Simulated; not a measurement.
GeSiNH7O at 8 levels of theory: results, times and hardware

GeSiNH7O (SMILES [NH2][GeH2][SiH2]O) has 11 atoms, and is taken here as neutral and with spin multiplicity 1. A run at the CCSD(T)/def2-TZVPP level (250 basis functions) needed 3.4 min, on 4 threads of an Arm Neoverse V2. Every run below took under five minutes.

Neighbour distances include: Ge–Si 2.40 Å, Ge–N 1.88 Å, Si–O 1.64 Å, Ge–H 1.54 Å. Single points, computed with an electronic-structure code. Each run used 4 threads of an Arm Neoverse V2.

Method     Basis                       Energy (hartree)  Correlation energy (hartree)  HOMO–LUMO gap (eV)  Dipole (D)  Wall time  Notes
PBE-D4     def2-TZVPP (250 functions)  −2500.19203       –                             4.96                2.54        2.7 s      also forces
r²SCAN-D4  def2-TZVPP (250 functions)  −2500.70394       –                             5.56                2.54        5.5 s      also forces
PBE0-D4    def2-TZVPP (250 functions)  −2500.28108       –                             7.02                –           3.6 s
ωB97M-V    def2-TZVPP (250 functions)  −2500.61034       –                             10.79               2.56        13 s       also forces
ωB97X-V    def2-TZVPP (250 functions)  −2500.52728       –                             11.28               –           9.0 s
B2PLYP     def2-TZVPP (250 functions)  −2500.22106       –                             –                   –           6.0 s      16 frozen orbitals
MP2        def2-QZVPP (483 functions)  −2499.02875       −1.15956                      –                   –           26 s       16 frozen orbitals
CCSD(T)    def2-TZVPP (250 functions)  −2498.72830       −0.91672                      –                   –           3.4 min    16 frozen orbitals

On like hardware and at like settings, r²SCAN-D4/def2-TZVPP took about 2.0 times as long as PBE-D4/def2-TZVPP, and ωB97M-V/def2-TZVPP about 4.6 times. No ratio to PBE-D4/def2-TZVPP is drawn for the other higher levels, since the runs differ in settings.

The CCSD(T)/def2-TZVPP run was launched with:
    dft run in.yaml --threads 4 --pin off --events-out ev --progress --plain --max-ram 10444MiB

Times are wall-clock times, each measured once on a host shared with other jobs, which makes it rough. The program was a development build of December 2026, and later builds may differ in speed. Unless noted, its times include a search for a lower state from other starts. Results belong to these settings; their convergence is not shown here.
